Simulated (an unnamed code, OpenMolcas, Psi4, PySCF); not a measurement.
# The cost of calculations on C4H6

C4H6 has 10 atoms, and is taken here with a charge of +1 and with spin multiplicity 2. A run at the CCSD(T)/def2-SVP level (86 basis functions) finished in 75 s in the unnamed code, on 1 thread of an Arm Neoverse V1. Every run below took under ten minutes.

Neighbour distances: C–C 1.31 to 1.53 Å, C–H 1.08 to 1.09 Å. Single points, run with the unnamed code. Settings: def2-SVP (86 functions); unrestricted. Each one ran with 1 thread of an Arm Neoverse V1.

| Method | Energy (hartree) | Correlation energy (hartree) | Wall time | Notes |
| --- | --- | --- | --- | --- |
| BLYP | −155.40757 | – | 12 s |  |
| PBE | −155.27725 | – | 12 s |  |
| r²SCAN | −155.39302 | – | 24 s |  |
| HF | −154.46903 | – | 3.3 s |  |
| B3LYP | −155.49433 | – | 15 s |  |
| HSE06 | −155.29332 | – | 17 s |  |
| ωB97M-V | −155.40330 | – | 1.9 min |  |
| PBE-QIDH | −155.23103 | – | 13 s | 4 frozen orbitals |
| MP2 | −154.95590 | −0.48687 | 5.4 s | 4 frozen orbitals |
| RPA@PBE | −155.27512 | −0.84151 | 24 s | 4 frozen orbitals |
| CCSD(T) | −155.02227 | −0.55324 | 75 s | 4 frozen orbitals |

No ratio to PBE is drawn for the higher levels, because of different settings or searches for a lower state. MP2 gives 88 % of the correlation energy of CCSD(T).

The geometry is the same as above. Single points, run with Psi4 1.11. Settings: def2-SVP (86 functions); unrestricted.

| Method | Energy (hartree) | Correlation energy (hartree) | Hardware | Notes |
| --- | --- | --- | --- | --- |
| PBE | −155.27725 | – | 1 thread, Intel Xeon 6975P-C (Granite Rapids) | also forces |
| r²SCAN | −155.39303 | – | 1 thread, Intel Xeon 6975P-C (Granite Rapids) | also forces |
| HF | −154.46903 | – | 1 thread, Intel Xeon 6975P-C (Granite Rapids) | also forces |
| ωB97M-V | −155.40330 | – | 1 thread, AMD EPYC 7R43 (Zen 3) |  |
| DSD-PBEP86 | −155.13087 | – | 1 thread, Intel Xeon Platinum 8259CL (Cascade Lake) | 4 frozen orbitals; density fitting for correlation |
| MP2 | −154.95590 | −0.48687 | 1 thread, Intel Xeon 6975P-C (Granite Rapids) | 4 frozen orbitals |
| MP3 | −154.99848 | −0.52945 | 1 thread, Intel Xeon Platinum 8259CL (Cascade Lake) | 4 frozen orbitals |
| CCSD | −155.00498 | −0.53596 | 1 thread, Intel Xeon 6975P-C (Granite Rapids) | 4 frozen orbitals |

No ratio to PBE is drawn for the higher levels, since the runs differ in hardware or settings. MP2 gives 91 % of the correlation energy of CCSD.

The geometry is the same as above. Single points, computed with PySCF 2.14.0. Settings: def2-SVP (86 functions); unrestricted. Hardware for each run: 1 thread of an Arm Neoverse V2.

| Method | Energy (hartree) | Correlation energy (hartree) | Notes |
| --- | --- | --- | --- |
| PBE | −155.27725 | – |  |
| r²SCAN | −155.39302 | – |  |
| PBE0 | −155.30289 | – |  |
| B2PLYP | −155.30551 | – | 4 frozen orbitals |
| CCSD(T) | −155.02227 | −0.55324 | 4 frozen orbitals |

The geometry is the same as above. Single points, run with OpenMolcas 26.06. Settings: def2-SVP (86 functions). Each one ran with 1 thread of an Arm Neoverse V2.

| Method | Energy (hartree) | Notes |
| --- | --- | --- |
| PBE | −155.27725 | unrestricted |
| r²SCAN | −155.39301 | unrestricted |
| HF | −154.46903 | unrestricted |
| B3LYP | −155.49433 | unrestricted |
| CCSD(T) | −155.02225 | 4 frozen orbitals; restricted open-shell |

The CCSD(T) (unnamed code) run was launched with `dft run input.yaml --threads 1 --pin off --max-ram 3480MiB --events-out events.jsonl --progress --plain --runs-dir runs`.

Times are wall-clock times, each measured once on a host shared with other jobs, which makes it rough. The times of the unnamed code are those of a development build of December 2026. Unless noted, its times include a search for a lower state from other starts. The results hold for the settings shown, and need not be converged.
